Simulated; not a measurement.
What HF and r²SCAN cost for C2H3Cl2In

C2H3Cl2In (SMILES C1[Cl+][In-2]2[Cl+][CH]12) has 8 atoms, and is taken here as neutral and with spin multiplicity 1. A run at the r²SCAN-D4/def2-SVP level (105 basis functions) took 2.8 s, on 2 threads of an Arm Neoverse V2. Every run below took under ten seconds.

Neighbour distances include: In–Cl 2.71 to 2.87 Å, In–C 2.44 Å, C–Cl 1.80 to 1.84 Å, C–C 1.50 Å. Single points, run with an electronic-structure code. Each one ran with 2 threads of an Arm Neoverse V2.

Method     Basis                     Energy (hartree)  HOMO–LUMO gap (eV)  Wall time  Notes
r²SCAN-D4  def2-SVP (105 functions)  −1188.16619       3.85                2.8 s      no search from other starts; core potential
HF         STO-3G (58 functions)     −6668.56041       –                   0.60 s

No ratio is drawn from the two times, since the runs differ in settings.

The r²SCAN-D4/def2-SVP run was launched with:
    dft run input.yaml --threads 2 --pin off --max-ram 5220MiB --events-out events.jsonl --progress --plain --runs-dir runs

Times are wall-clock times, each measured once on a host shared with other jobs, which makes it rough. The times of the program are those of a development build of December 2026. Unless noted, its times include a search for a lower state from other starts. Results belong to these settings; their convergence is not shown here.
